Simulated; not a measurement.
# What HF and r²SCAN cost for SnGeH2ClF2

SnGeH2ClF2 has 7 atoms, and is taken here with a charge of +1 and with spin multiplicity 1. A run at the r²SCAN-D4/def2-SVP level (114 basis functions) needed 2.6 s, on 2 threads of an Arm Neoverse V2. Every run below took under ten seconds.

Neighbour distances: Sn–Cl 2.24 Å, Ge–F 1.75 Å, Sn–H 1.75 Å. No bond of normal length joins SnH2Cl and GeF2, which come within 3.25 Å. Single points, computed with an electronic-structure code. Each run used 2 threads of an Arm Neoverse V2.

| Method | Basis | Energy (hartree) | HOMO–LUMO gap (eV) | Wall time | Notes |
| --- | --- | --- | --- | --- | --- |
| r²SCAN-D4 | def2-SVP (114 functions) | −2951.56724 | 4.05 | 2.6 s | no search from other starts; core potential |
| HF | STO-3G (66 functions) | −8666.75353 | – | 0.74 s |  |

No ratio is drawn from the two times, since the runs differ in settings.

The r²SCAN-D4/def2-SVP run was launched with `dft run input.yaml --threads 2 --pin off --max-ram 4350MiB --events-out events.jsonl --progress --plain --runs-dir runs`.

Each time is the wall time of a single run on a shared host, where other jobs can slow it. The times of the program are those of a development build of December 2026. Unless noted, its times include a search for a lower state from other starts. The results hold for the settings shown, and need not be converged.
